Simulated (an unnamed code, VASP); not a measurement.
# The cost of calculations on LiCd3

The system is a crystal of composition LiCd3. A run at the HSE06 level (4 atoms, 9×9×4 k mesh) took 22 min in the unnamed code, on 2 threads of an AMD EPYC 7R43 (Zen 3).

Cell: 4 atoms, space group P-6m2, edges of 3.151, 3.151 and 9.736 Å, angles of 90°, 90° and 120°, 20.93 Å³ per atom. Single point with forces, stress, bands on a path, DOS, populations and fields on a grid, computed with the unnamed code. Settings: plane waves to 420 eV with PAW; a 9×9×4 k mesh; no spin polarisation. HSE06 took 22 min on 2 threads of an AMD EPYC 7R43 (Zen 3). Result: no gap, pressure −0.7 GPa, largest force 0.071 eV/Å.

Starting cell: 4 atoms, space group P-6m2, edges of 3.096, 3.096 and 9.707 Å, angles of 90°, 90° and 120°, 20.14 Å³ per atom. Relaxation of cell and atoms, run with VASP 6.6.1. Settings: plane waves to 600 eV with PAW (Cd, Li_sv); a 16×16×5 k mesh; no spin polarisation; PBEsol. Result: relaxed volume 19.42 Å³/atom, no gap.

The HSE06 run was launched with `dft run input.yaml --threads 2 --pin off --max-ram 5120MiB --backend cpu --events-out ev --progress --plain --runs-dir out`.

Each time is the wall time of a single run on a shared host, where other jobs can slow it. The unnamed code was a development build of December 2026, and later builds may differ in speed. Results belong to these settings; their convergence is not shown here.
